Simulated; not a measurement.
# The cost of calculations on NbMo17S36

The system is a supercell of composition NbMo17S36. A run at the HSE06 level (54 atoms, 1×1×1 shifted k mesh) finished in 60 s, on one NVIDIA H100 GPU and 2 threads of an AMD EPYC 7R13 (Zen 3), building on an earlier run. Every run below took under five minutes.

Cell: 54 atoms, edges of 9.367, 9.367 and 12.083 Å, angles of 90°, 90° and 120°, 17.00 Å³ per atom. Single points with forces, computed with an electronic-structure code. Settings: a 1×1×1 shifted k mesh; spin-polarised; total moment held. Each run used one NVIDIA H100 GPU and 2 threads of an AMD EPYC 7R13 (Zen 3).
- PBE (plane waves to 550 eV with PAW (an earlier set)): 4.2 s; gap 0.07 eV, largest force 0.027 eV/Å, net moment 1.00 μB
- r²SCAN (plane waves to 500 eV with PAW (an earlier set)): 17 s; gap 0.12 eV, largest force 0.216 eV/Å, net moment 1.00 μB
- HSE06 (plane waves to 420 eV with PAW (an earlier set); started from an earlier run; also populations, field gradients and analysis of states): 60 s; largest force 0.579 eV/Å

No ratio to PBE is drawn for r²SCAN or HSE06, since the runs differ in settings. At one k point in this cell, the results of HSE06 may be off.

Times are wall-clock times, each measured once on a shared host, where other jobs can slow it. Other jobs may have used the GPU too. The program was a development build of December 2026, and later builds may differ in speed. With spin, its times can include a search for a lower state. Gaps lie between the cell's highest filled and lowest empty level on the k mesh. The 1×1×1 mesh is coarse, and a denser one would cost more. Results belong to these settings; their convergence is not shown here.
